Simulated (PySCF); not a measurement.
The cost of calculations on C5H5P

C5H5P (SMILES c1ccpcc1) has 11 atoms, and is taken here as neutral and with spin multiplicity 1. An NMR calculation at the CAM-B3LYP/pcSseg-2 level (293 basis functions) took 43 s in PySCF, on 1 thread of an Arm Neoverse V2.

Neighbour distances: C–P 1.74 Å, C–C 1.39 to 1.40 Å, C–H 1.09 to 1.10 Å. NMR calculations, run with PySCF 2.14.0 (with in-house routines). Settings: pcSseg-2 (293 functions); density fitting.

Method     Mean C shielding (ppm)  Mean H shielding (ppm)  HOMO–LUMO gap (eV)  Wall time  Hardware
PBE        29.4                    22.80                   3.95                91 s       1 thread, Intel Xeon Platinum 8259CL (Cascade Lake)
CAM-B3LYP  25.2                    22.89                   7.77                43 s       1 thread, Arm Neoverse V2
LC-ωPBE    27.9                    22.67                   9.93                52 s       1 thread, Arm Neoverse V2
WP04       19.2                    23.53                   4.71                33 s       1 thread, Arm Neoverse V2

No ratio to PBE is drawn for CAM-B3LYP, LC-ωPBE or WP04, since the runs differ in hardware.

Each time is the wall time of a single run on a host shared with other jobs, which makes it rough. Results belong to these settings; their convergence is not shown here.
